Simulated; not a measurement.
# C4H11NZn at 11 levels of theory: results, times and hardware

C4H11NZn has 17 atoms, and is taken here as neutral and with spin multiplicity 1. A run at the CCSD(T)/def2-TZVPP level (373 basis functions) took 7.5 s, on one NVIDIA H100 GPU and 11 threads of an AMD EPYC 7R13 (Zen 3). Every run below took under ten seconds.

Neighbour distances include: Zn–N 1.82 Å, Zn–C 1.94 Å, C–N 1.44 Å, C–C 1.53 Å. The geometry need not be a minimum. Single points, computed with an electronic-structure code. Each run used one NVIDIA H100 GPU and 11 threads of an AMD EPYC 7R13 (Zen 3).

| Method | Basis | Energy (hartree) | Correlation energy (hartree) | HOMO–LUMO gap (eV) | Wall time | Notes |
| --- | --- | --- | --- | --- | --- | --- |
| LDA | def2-TZVPP (373 functions) | −1988.40206 | – | – | 2.3 s |  |
| PBE-D4 | def2-TZVPP (373 functions) | −1992.70724 | – | – | 1.8 s |  |
| B97M-V | def2-TZVPP (373 functions) | −1992.89399 | – | – | 2.4 s |  |
| r²SCAN-D4 | def2-TZVPP (373 functions) | −1993.11371 | – | – | 1.9 s |  |
| B3LYP-D4 | def2-TZVPP (373 functions) | −1993.34012 | – | – | 2.0 s |  |
| PBE0-D4 | def2-TZVPP (373 functions) | −1992.75478 | – | 5.57 | 2.2 s |  |
| ωB97M-V | def2-TZVPP (373 functions) | −1993.03771 | – | – | 3.2 s |  |
| PBE-QIDH | def2-TZVPP (373 functions) | −1992.47072 | – | – | 3.2 s | 14 frozen orbitals |
| MP2 | def2-QZVPP (715 functions) | −1991.76368 | −1.53700 | – | 3.4 s | 14 frozen orbitals |
| RPA@PBE | def2-TZVPP (373 functions) | −1992.27920 | −2.19318 | – | 3.0 s | 14 frozen orbitals |
| CCSD(T) | def2-TZVPP (373 functions) | −1991.67408 | −1.49948 | – | 7.5 s | 14 frozen orbitals |

No ratio to PBE-D4/def2-TZVPP is drawn for the higher levels, because of different settings or a GPU on a shared host.

The CCSD(T)/def2-TZVPP run was launched with `dft run in.yaml --threads 11 --pin off --events-out ev --progress --plain --max-ram 174080MiB --backend cuda --devices 0, --max-vram 75GiB`.

Times are wall-clock times, each measured once on a host shared with other jobs, which makes it rough. The program was a development build of December 2026, and later builds may differ in speed. Unless noted, its times include a search for a lower state from other starts. Results belong to these settings; their convergence is not shown here.
